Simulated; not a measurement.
# How long does r²SCAN take for CH7GeSi?

CH7GeSi (SMILES [CH2-][SiH2][GeH3]) has 10 atoms, and is taken here with a charge of −1 and with spin multiplicity 1. A run at the r²SCAN-D4/def2-SVPD level (138 basis functions) finished in 2.9 s, on 2 threads of an Arm Neoverse V1. Every run below took under ten seconds.

Neighbour distances include: Ge–Si 2.37 Å, Si–C 1.80 Å, Ge–H 1.55 to 1.56 Å, Si–H 1.50 to 1.52 Å. Single points, run with an electronic-structure code. Hardware for each run: 2 threads of an Arm Neoverse V1.

| Method | Basis | Energy (hartree) | Wall time | Notes |
| --- | --- | --- | --- | --- |
| r²SCAN-D4 | def2-SVPD (138 functions) | −2408.34332 | 2.9 s | no search from other starts |
| HF | STO-3G (39 functions) | −2378.59126 | 0.16 s |  |

No cost ratio is given, since the runs differ in settings.

The r²SCAN-D4/def2-SVPD run was launched with `dft run input.yaml --threads 2 --pin off --max-ram 4350MiB --events-out events.jsonl --progress --plain --runs-dir runs`.

Each time is the wall time of a single run on a host shared with other jobs, which makes it rough. The program was a development build of December 2026, and later builds may differ in speed. Unless noted, its times include a search for a lower state from other starts. Results belong to these settings; their convergence is not shown here.
